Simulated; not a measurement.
# What r²SCAN and MP2 cost for C4H3NO

C4H3NO (SMILES N#CC=CC=O) has 9 atoms, and is taken here as neutral and with spin multiplicity 1. A run at the MP2/def2-TZVPP level (228 basis functions) took 6.0 s, on 2 threads of an Arm Neoverse V1. Every run below took under a minute.

Neighbour distances: C–O 1.21 Å, C–N 1.17 Å, C–C 1.35 to 1.47 Å, C–H 1.10 to 1.12 Å. Single points, run with an electronic-structure code. Each one ran with 2 threads of an Arm Neoverse V1.
- PBE0 (def2-TZVPD, 252 functions; also forces): 8.7 s; energy −283.92928 hartree, HOMO–LUMO gap 5.03 eV, dipole 2.19 D
- MP2 (def2-TZVPP, 228 functions; 6 frozen orbitals): 6.0 s; energy −283.62738 hartree, correlation energy −1.03136 hartree
- CCSD(T) (def2-SVP, 99 functions; 6 frozen orbitals): 9.9 s; energy −283.17595 hartree, correlation energy −0.90876 hartree

No ratio to PBE0/def2-TZVPD is drawn for MP2/def2-TZVPP or CCSD(T)/def2-SVP, since the runs differ in settings.

Another geometry was used too. Neighbour distances: C–O 1.20 Å, C–N 1.15 Å, C–C 1.34 to 1.47 Å, C–H 1.08 to 1.11 Å. Single point, run with an electronic-structure code. Settings: def2-SVP (99 functions); no search from other starts. r²SCAN-D4 took 1.7 s on 2 threads of an Arm Neoverse V1. Result: energy −283.77502 hartree, HOMO–LUMO gap 2.86 eV.

The MP2/def2-TZVPP run was launched with `dft run input.yaml --threads 2 --pin off --max-ram 5220MiB --events-out events.jsonl --progress --plain --runs-dir runs`.

Times are wall-clock times, each measured once on a shared host, where other jobs can slow it. The times of the program are those of a development build of December 2026. Unless noted, its times include a search for a lower state from other starts. Results belong to these settings; their convergence is not shown here.
